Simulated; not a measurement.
# How long does PBE0 take for InH3SOCl2?

InH3SOCl2 has 8 atoms, and is taken here as neutral and with spin multiplicity 1. A geometry optimisation at the PBE0/def2-SVP level (109 basis functions) needed 22 s, on 2 threads of an Intel Xeon 6975P-C (Granite Rapids). Every run below took under a minute.

Neighbour distances at the start: In–Cl 2.32 to 2.42 Å, In–O 1.98 Å, S–H 1.35 to 1.38 Å, O–H 0.97 Å. No bond of normal length joins InHOCl2 and H2S, which come within 2.57 Å. Geometry optimisation, computed with an electronic-structure code. Settings: def2-SVP (109 functions); core potential. PBE0 took 22 s on 2 threads of an Intel Xeon 6975P-C (Granite Rapids). Result: energy −1584.88106 hartree, dipole 3.66 D.

Neighbour distances at the start: In–Cl 2.35 to 2.36 Å, In–O 2.01 Å, S–H 1.36 to 1.39 Å, O–H 0.98 Å. No bond of normal length joins InHOCl2 and H2S, which come within 2.21 Å. Geometry optimisation, computed with an electronic-structure code. Settings: def2-SVP (109 functions); core potential. revPBE-D4 took 11 s on 4 threads of an Arm Neoverse V2. Result: energy −1585.20132 hartree, dipole 3.06 D.

The PBE0 run was launched with `dft run input.yaml --threads 2 --pin off --max-ram 3072MiB --backend cpu --events-out ev --progress --plain --runs-dir out`.

Each time is the wall time of a single run on a shared host, where other jobs can slow it. The times of the program are those of a development build of December 2026. Unless noted, its times include a search for a lower state from other starts. Results belong to these settings; their convergence is not shown here.
